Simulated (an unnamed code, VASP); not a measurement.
# Sr2Ti3O8 at 2 levels of theory: results, times and hardware

The system is a slab of composition Sr2Ti3O8. A relaxation of the atoms at the r²SCAN level (13 atoms, 8×8×1 k mesh) finished in 3.8 min in the unnamed code, on 4 threads of an AMD EPYC 7R43 (Zen 3).

Starting cell: 13 atoms, edges of 3.908, 3.908 and 21.815 Å, angles of 90°. Relaxation of the atoms, run with the unnamed code. Further output: fields on a grid. Settings: plane waves to 500 eV with PAW (an earlier set); an 8×8×1 k mesh; no spin polarisation. r²SCAN took 3.8 min on 4 threads of an AMD EPYC 7R43 (Zen 3). Result: gap 1.51 eV.

Another structure of this composition, at the start: 13 atoms, edges of 3.936, 3.936 and 21.873 Å, angles of 90°. Relaxation of the atoms, computed with VASP 6.6.1. Settings: plane waves to 520 eV with PAW (O, Sr_sv, Ti_sv); an 8×8×1 k mesh; no spin polarisation. PBE result: gap 1.12 eV.

The r²SCAN run was launched with `dft run input.yaml --threads 4 --pin off --max-ram 10240MiB --backend cpu --events-out ev --progress --plain --runs-dir out`.

Times are wall-clock times, each measured once on a host shared with other jobs, which makes it rough. The unnamed code was a development build of December 2026, and later builds may differ in speed. Gaps lie between the cell's highest filled and lowest empty level on the k mesh. Results belong to these settings; their convergence is not shown here.
